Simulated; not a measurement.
# How long does r²SCAN take for InGaH3O2?

InGaH3O2 has 7 atoms, and is taken here as neutral and with spin multiplicity 2. A run at the r²SCAN-D4/def2-SVP level (101 basis functions) finished in 4.8 s, on 2 threads of an Arm Neoverse V2. Every run below took under a minute.

Neighbour distances: In–O 2.04 Å, Ga–O 1.80 Å, O–H 0.95 to 0.98 Å. No bond of normal length joins GaHO, InHO and H, which come within 1.81 Å. Single points, computed with an electronic-structure code. Settings: unrestricted. Hardware for each run: 2 threads of an Arm Neoverse V2.
- r²SCAN-D4 (def2-SVP, 101 functions; no search from other starts; core potential): 4.8 s; energy −2266.87155 hartree
- HF (STO-3G, 58 functions): 24 s; energy −7733.16236 hartree

No ratio is drawn from the two times, since the runs differ in settings. ⟨S²⟩ of the unrestricted determinant reaches 1.23, against 0.75 for a pure spin state.

The r²SCAN-D4/def2-SVP run was launched with `dft run input.yaml --threads 2 --pin off --max-ram 4350MiB --events-out events.jsonl --progress --plain --runs-dir runs`.

Times are wall-clock times, each measured once on a shared host, where other jobs can slow it. The times of the program are those of a development build of December 2026. Unless noted, its times include a search for a lower state from other starts. Results belong to these settings; their convergence is not shown here.
